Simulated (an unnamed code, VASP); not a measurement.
# The cost of calculations on PbGe3Se4

The system is a crystal of composition PbGe3Se4. A relaxation of cell and atoms at the r²SCAN+rVV10 level (8 atoms, 4×4×4 k mesh) finished in 2.2 h in VASP, with 1 MPI rank on an AMD EPYC (Zen 5).

Starting cell: 8 atoms, space group I-42m, edges of 6.370 Å, angles of 111.3°, 111.3° and 105.9°, 24.80 Å³ per atom. Relaxation of cell and atoms, run with VASP 6.6.1. Settings: plane waves to 550 eV with PAW (Ge_d, Pb_d, Se); a 4×4×4 k mesh; no spin polarisation. r²SCAN+rVV10 took 2.2 h with 1 MPI rank on an AMD EPYC (Zen 5). Result: relaxed volume 25.85 Å³/atom, no gap.

The time of r²SCAN+rVV10 includes a first relaxation with PBE, which took 41 min.

Starting cell: 8 atoms, space group I-42m, edges of 7.223 Å, angles of 130.8°, 130.8° and 72.1°, 26.36 Å³ per atom. Relaxation of cell and atoms, computed with the unnamed code. Settings: plane waves to 420 eV with PAW; a 6×6×6 k mesh; no spin polarisation; PBEsol. Result: relaxed volume 24.80 Å³/atom, no gap.

Each step of the r²SCAN+rVV10 run was launched with `mpirun -np 1 vasp_std > vasp.out`.

Times are wall-clock times, each measured once on a host shared with other jobs, which makes it rough. Results belong to these settings; their convergence is not shown here.
